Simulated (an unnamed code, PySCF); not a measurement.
# C5H3F3O at 3 levels of theory: results, times and hardware

C5H3F3O (SMILES FC1=COC=C(F)C1F) has 12 atoms, and is taken here as neutral and with spin multiplicity 1. A TDDFT calculation at the PBE0/def2-SVPD level (216 basis functions) needed 36 s in PySCF, on 1 thread of an Intel Xeon Platinum 8488C (Sapphire Rapids).

Neighbour distances: C–F 1.35 to 1.40 Å, C–O 1.35 Å, C–C 1.33 to 1.50 Å, C–H 1.08 to 1.10 Å. TDDFT calculations with polarisability, run with PySCF 2.14.0 (with in-house routines). Settings: density fitting. Each run used 1 thread of an Intel Xeon Platinum 8488C (Sapphire Rapids).

| Method | Basis | Lowest singlet excitation (eV) | HOMO–LUMO gap (eV) | Wall time | Notes |
| --- | --- | --- | --- | --- | --- |
| PBE | pcSseg-1 (168 functions) | 5.46 | 4.92 | 18 s | 6 singlets and 5 triplets; continuum solvent, dichloromethane |
| PBE0 | def2-SVPD (216 functions) | 6.10 | 7.06 | 36 s | 6 singlets and 2 triplets |

No ratio is drawn from the two times, since the runs differ in settings.

Neighbour distances: C–F 1.35 to 1.40 Å, C–O 1.35 Å, C–C 1.33 to 1.50 Å, C–H 1.08 to 1.10 Å. Single point, run with the unnamed code. Settings: def2-SVP (141 functions); no search from other starts. r²SCAN-D4 result: energy −566.31762 hartree.

The r²SCAN-D4/def2-SVP run was launched with `dft run input.yaml --threads 4 --pin off --max-ram 7830MiB --events-out events.jsonl --progress --plain --runs-dir runs`.

Each time is the wall time of a single run on a shared host, where other jobs can slow it. The unnamed code was a development build of December 2026. Results belong to these settings; their convergence is not shown here.
